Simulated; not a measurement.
# How long does RPA@PBE take for RuP10?

RuP10 has 11 atoms, and is taken here as neutral and with spin multiplicity 1. A run at the RPA@PBE/def2-SVP level (211 basis functions) needed 12 s, on 4 threads of an Intel Xeon Platinum 8175M (Skylake), building on an earlier run.

Neighbour distances: Ru–P 2.50 Å, P–P 2.14 Å. Single points, computed with an electronic-structure code. Settings: no search from other starts. Each one ran with 4 threads of an Intel Xeon Platinum 8175M (Skylake).
- PBE-D4 (def2-SVP, 211 functions; core potential; started from an earlier run): 7.0 s; energy −3506.20543 hartree, HOMO–LUMO gap 2.32 eV
- r²SCAN-D4 (def2-TZVP, 410 functions; core potential; started from an earlier run; also forces): 36 s; energy −3508.67311 hartree, HOMO–LUMO gap 2.49 eV
- HF (STO-3G, 117 functions): 3.5 s; energy −7767.02889 hartree, HOMO–LUMO gap 10.40 eV
- PBE0-D4 (def2-SVP, 211 functions; core potential; started from an earlier run): 12 s; energy −3506.40237 hartree, HOMO–LUMO gap 4.00 eV
- MP2 (def2-SVP, 211 functions; 50 frozen orbitals; core potential; started from an earlier run): 12 s; energy −3502.27428 hartree, correlation energy −1.77433 hartree
- RPA@PBE (def2-SVP, 211 functions; 50 frozen orbitals; core potential; started from an earlier run): 12 s; energy −3502.86337 hartree, correlation energy −2.48613 hartree

No ratio to PBE-D4/def2-SVP is drawn for the higher levels, because of different settings or a start from an earlier run.

The RPA@PBE/def2-SVP run was launched with `dft run in.yaml --threads 4 --pin off --events-out ev --progress --plain --max-ram 6963MiB`.

Times are wall-clock times, each measured once on a shared host, where other jobs can slow it. The times of the program are those of a development build of December 2026. The results hold for the settings shown, and need not be converged.
